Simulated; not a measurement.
# InH2F: results and run times by method

InH2F has 4 atoms, and is taken here with a charge of +1 and with spin multiplicity 2. A run at the PBE0-D4/def2-TZVP level (93 basis functions) needed 0.75 s, on 4 threads of an Arm Neoverse V1, building on an earlier run. Every run below took under ten seconds.

Neighbour distances: In–F 1.86 Å, In–H 1.65 Å. No bond of normal length joins InHF and H, which come within 2.30 Å. Single points, computed with an electronic-structure code. Settings: def2-TZVP (93 functions); unrestricted; no search from other starts; core potential; started from an earlier run. Hardware for each run: 4 threads of an Arm Neoverse V1.

| Method | Energy (hartree) | Wall time |
| --- | --- | --- |
| PBE-D4 | −290.75669 | 0.80 s |
| PBE0-D4 | −290.75049 | 0.75 s |

No cost ratio is given, because of a start from an earlier run.

The PBE0-D4 run was launched with `dft run in.yaml --threads 4 --pin off --events-out ev --progress --plain --max-ram 3916MiB`.

Times are wall-clock times, each measured once on a shared host, where other jobs can slow it. The times of the program are those of a development build of December 2026. Results belong to these settings; their convergence is not shown here.
